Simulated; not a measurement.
# How long does CCSD(T) take for GaAsH?

GaAsH has 3 atoms, and is taken here as neutral and with spin multiplicity 2. A run at the CCSD(T)/def2-QZVPP level (208 basis functions) needed 5.2 min, on 1 thread of an Arm Neoverse V2.

Neighbour distances: Ga–As 2.22 Å, Ga–H 1.56 Å. Single points, computed with an electronic-structure code.

| Method | Basis | Energy (hartree) | Correlation energy (hartree) | Dipole (D) | Wall time | Hardware | Notes |
| --- | --- | --- | --- | --- | --- | --- | --- |
| PBE | cc-pVDZ (59 functions) | −4160.60255 | – | – | 2.5 s | 1 thread, AMD EPYC 7R13 (Zen 3) | unrestricted |
| r²SCAN | cc-pVDZ (59 functions) | −4161.20614 | – | 2.06 | 7.5 s | 1 thread, AMD EPYC 7R13 (Zen 3) | unrestricted; also forces |
| HF | cc-pVDZ (59 functions) | −4157.94374 | – | – | 4.5 s | 1 thread, AMD EPYC 7R13 (Zen 3) | unrestricted |
| B3LYP | cc-pVDZ (59 functions) | −4161.32405 | – | – | 4.3 s | 1 thread, AMD EPYC 7R13 (Zen 3) | unrestricted |
| HSE06 | cc-pVDZ (59 functions) | −4160.70687 | – | – | 4.7 s | 1 thread, AMD EPYC 7R13 (Zen 3) | unrestricted |
| PBE0 | cc-pVDZ (59 functions) | −4160.70527 | – | 2.18 | 4.1 s | 1 thread, AMD EPYC 7R13 (Zen 3) | unrestricted; also forces |
| B2PLYP | cc-pVDZ (59 functions) | −4160.39123 | – | – | 4.3 s | 1 thread, AMD EPYC 7R13 (Zen 3) | 28 frozen orbitals; unrestricted |
| RPA@PBE | cc-pVDZ (59 functions) | −4158.17938 | −0.27280 | – | 3.3 s | 1 thread, AMD EPYC 7R13 (Zen 3) | 28 frozen orbitals; unrestricted |
| CCSD(T) | cc-pVDZ (59 functions) | −4158.11381 | −0.17334 | – | 10 s | 1 thread, AMD EPYC 7R13 (Zen 3) | 28 frozen orbitals; restricted open-shell; also forces |
| CCSD(T) | def2-QZVPP (208 functions) | −4158.31212 | −0.22271 | – | 5.2 min | 1 thread, Arm Neoverse V2 | 28 frozen orbitals; restricted open-shell |
| CCSDT(Q) | cc-pVDZ (59 functions) | −4158.11577 | −0.17202 | – | 33 s | 1 thread, AMD EPYC 7R13 (Zen 3) | 28 frozen orbitals; unrestricted |
| CCSDTQ | cc-pVDZ (59 functions) | −4158.11571 | −0.17197 | – | 41 s | 1 × NVIDIA H100 + 2 threads, AMD EPYC 7R13 (Zen 3) | 28 frozen orbitals; unrestricted |

No ratio to PBE/cc-pVDZ is drawn for the higher levels, because of different hardware or settings or searches for a lower state.

The CCSD(T)/def2-QZVPP run was launched with `dft run in.yaml --threads 1 --pin off --events-out ev --progress --plain --max-ram 2393MiB`.

Each time is the wall time of a single run on a host shared with other jobs, which makes it rough. Other jobs may have used the GPU too. The program was a development build of December 2026, and later builds may differ in speed. Unless noted, its times include a search for a lower state from other starts. The results hold for the settings shown, and need not be converged.
